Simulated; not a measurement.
# The cost of calculations on LiInHCl

LiInHCl (SMILES [Li][InH][Cl]) has 4 atoms, and is taken here as neutral and with spin multiplicity 1. A geometry optimisation at the PBE0-D4/def2-TZVP level (107 basis functions) finished in 27 s, on 2 threads of an Arm Neoverse V2.

Neighbour distances at the start: In–Cl 2.36 Å, Li–In 2.67 Å, In–H 1.91 Å. Geometry optimisations, run with an electronic-structure code. Settings: core potential.
- B3LYP (def2-SVP, 58 functions): 20 s on 1 thread of an Arm Neoverse V2; energy −658.43992 hartree, dipole 9.30 D
- PBE0-D4 (def2-TZVP, 107 functions): 27 s on 2 threads of an Arm Neoverse V2; energy −658.38069 hartree, dipole 5.08 D

No cost ratio is given, since the runs differ in hardware and settings.

The PBE0-D4/def2-TZVP run was launched with `dft run in.yaml --threads 2 --pin off --events-out ev --progress --plain --max-ram 4352MiB`.

Each time is the wall time of a single run on a host shared with other jobs, which makes it rough. The program was a development build of December 2026, and later builds may differ in speed. Unless noted, its times include a search for a lower state from other starts. Results belong to these settings; their convergence is not shown here.
